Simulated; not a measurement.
# What r²SCAN and CCSD(T) cost for C2H10B3N3

C2H10B3N3 (SMILES CB1NBN(C)BN1) has 18 atoms, and is taken here as neutral and with spin multiplicity 1. A run at the CCSD(T)/def2-SVP level (162 basis functions) finished in 4.4 min, on 2 threads of an AMD EPYC (Zen 3). Every run below took under five minutes.

Neighbour distances include: C–N 1.46 Å, B–N 1.43 to 1.44 Å, B–C 1.58 Å, N–H 1.01 Å. Single points, computed with an electronic-structure code. Each one ran with 2 threads of an AMD EPYC (Zen 3).
- MP2 (def2-TZVPP, 388 functions; 8 frozen orbitals): 65 s; energy −320.60165 hartree, correlation energy −1.25488 hartree
- CCSD(T) (def2-SVP, 162 functions; 8 frozen orbitals): 4.4 min; energy −320.12877 hartree, correlation energy −1.13174 hartree

No ratio is drawn from the two times, since the runs differ in settings.

Another geometry was used too. Neighbour distances include: C–N 1.45 Å, B–N 1.42 Å, B–C 1.59 Å, N–H 1.01 Å. Single point, run with an electronic-structure code. Settings: def2-SVP (162 functions); no search from other starts. r²SCAN-D4 took 9.3 s on 2 threads of an AMD EPYC (Zen 3). Result: energy −320.86725 hartree, HOMO–LUMO gap 6.34 eV.

The CCSD(T)/def2-SVP run was launched with `dft run input.yaml --threads 2 --pin off --max-ram 5220MiB --events-out events.jsonl --progress --plain --runs-dir runs`.

Each time is the wall time of a single run on a shared host, where other jobs can slow it. The times of the program are those of a development build of December 2026. Unless noted, its times include a search for a lower state from other starts. The results hold for the settings shown, and need not be converged.
